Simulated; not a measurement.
# CH4BFSi at 6 levels of theory: results, times and hardware

CH4BFSi has 8 atoms, and is taken here as neutral and with spin multiplicity 1. A run at the CCSD(T)/def2-TZVPP level (191 basis functions) finished in 40 s, on 2 threads of an Arm Neoverse V2.

Neighbour distances include: Si–C 1.74 Å, C–F 1.35 Å, B–C 1.50 Å, Si–H 1.47 to 1.48 Å. Single points, run with an electronic-structure code. Settings: def2-TZVPP (191 functions). Each run used 2 threads of an Arm Neoverse V2.

| Method | Energy (hartree) | Correlation energy (hartree) | HOMO–LUMO gap (eV) | Wall time | Notes |
| --- | --- | --- | --- | --- | --- |
| PBE-D4 | −454.35403 | – | – | 1.8 s |  |
| r²SCAN-D4 | −454.57942 | – | – | 3.8 s |  |
| B3LYP-D4 | −454.73132 | – | – | 2.5 s |  |
| PBE0-D4 | −454.38776 | – | 4.57 | 2.5 s |  |
| ωB97M-V | −454.60613 | – | – | 7.5 s |  |
| CCSD(T) | −453.93109 | −0.68955 | – | 40 s | 8 frozen orbitals |

With matching settings and hardware, r²SCAN-D4 took about 2.2 times as long as PBE-D4, ωB97M-V about 4.3 times and CCSD(T) about 23 times.

The CCSD(T) run was launched with `dft run in.yaml --threads 2 --pin off --events-out ev --progress --plain --max-ram 4352MiB`.

Each time is the wall time of a single run on a shared host, where other jobs can slow it. The times of the program are those of a development build of December 2026. Unless noted, its times include a search for a lower state from other starts. The results hold for the settings shown, and need not be converged.
